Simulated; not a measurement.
# Timings for Si3PH3: r²SCAN, CCSD(T) and more

Si3PH3 (SMILES [Si]1[SiH]=P[SiH2]1) has 7 atoms, and is taken here as neutral and with spin multiplicity 1. A run at the CCSD(T)/def2-SVP level (87 basis functions) finished in 3.9 s, on 1 thread of an Arm Neoverse V2.

Neighbour distances: Si–P 2.16 to 2.27 Å, Si–Si 2.27 to 2.39 Å, Si–H 1.49 to 1.50 Å. Single points, run with an electronic-structure code. Each one ran with 1 thread of an Arm Neoverse V2.

| Method | Basis | Energy (hartree) | Correlation energy (hartree) | Wall time | Notes |
| --- | --- | --- | --- | --- | --- |
| MP2 | def2-TZVPP (210 functions) | −1209.73908 | −0.49170 | 7.2 s | 20 frozen orbitals |
| CCSD(T) | def2-SVP (87 functions) | −1209.28855 | −0.46418 | 3.9 s | 20 frozen orbitals |

No ratio is drawn from the two times, since the runs differ in settings.

Another geometry was used too. Neighbour distances: Si–P 2.16 to 2.22 Å, Si–Si 2.29 to 2.36 Å, Si–H 1.47 Å. Single point, run with an electronic-structure code. Settings: def2-SVP (87 functions); no search from other starts. r²SCAN-D4 took 2.8 s on 1 thread of an Arm Neoverse V2. Result: energy −1211.09259 hartree, HOMO–LUMO gap 1.88 eV.

The CCSD(T)/def2-SVP run was launched with `dft run input.yaml --threads 1 --pin off --max-ram 2610MiB --events-out events.jsonl --progress --plain --runs-dir runs`.

Times are wall-clock times, each measured once on a host shared with other jobs, which makes it rough. The program was a development build of December 2026, and later builds may differ in speed. Unless noted, its times include a search for a lower state from other starts. The results hold for the settings shown, and need not be converged.
